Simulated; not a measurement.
# Timings for WNH3: PBE, RPA@PBE and more

WNH3 has 5 atoms, and is taken here with a charge of +1 and with spin multiplicity 2. A run at the RPA@PBE/def2-SVP level (61 basis functions) finished in 59 s, on 1 thread of an AMD EPYC 7R13 (Zen 3).

Neighbour distances: W–N 2.15 Å, N–H 1.02 Å. Single points, computed with an electronic-structure code. Settings: def2-SVP (61 functions); unrestricted; core potential. Hardware for each run: 1 thread of an AMD EPYC 7R13 (Zen 3).

| Method | Energy (hartree) | Correlation energy (hartree) | Wall time | Notes |
| --- | --- | --- | --- | --- |
| PBE | −123.16589 | – | 47 s |  |
| r²SCAN | −123.21085 | – | 4.1 min | also forces |
| HF | −122.24266 | – | 10 s |  |
| B3LYP | −123.23081 | – | 40 s |  |
| HSE06 | −123.12753 | – | 83 s |  |
| PBE0 | −123.13118 | – | 89 s | also forces |
| B2PLYP | −122.93927 | – | 95 s | 5 frozen orbitals |
| RPA@PBE | −122.67076 | −0.45099 | 59 s | 5 frozen orbitals |

No ratio to PBE is drawn for the higher levels, because of different settings or searches for a lower state. ⟨S²⟩ of the unrestricted determinant reaches 2.69, against 0.75 for a pure spin state.

The RPA@PBE run was launched with `dft run in.yaml --threads 1 --pin off --events-out ev --progress --plain --max-ram 4096MiB --backend cpu`.

Each time is the wall time of a single run on a host shared with other jobs, which makes it rough. The times of the program are those of a development build of December 2026. Unless noted, its times include a search for a lower state from other starts. Results belong to these settings; their convergence is not shown here.
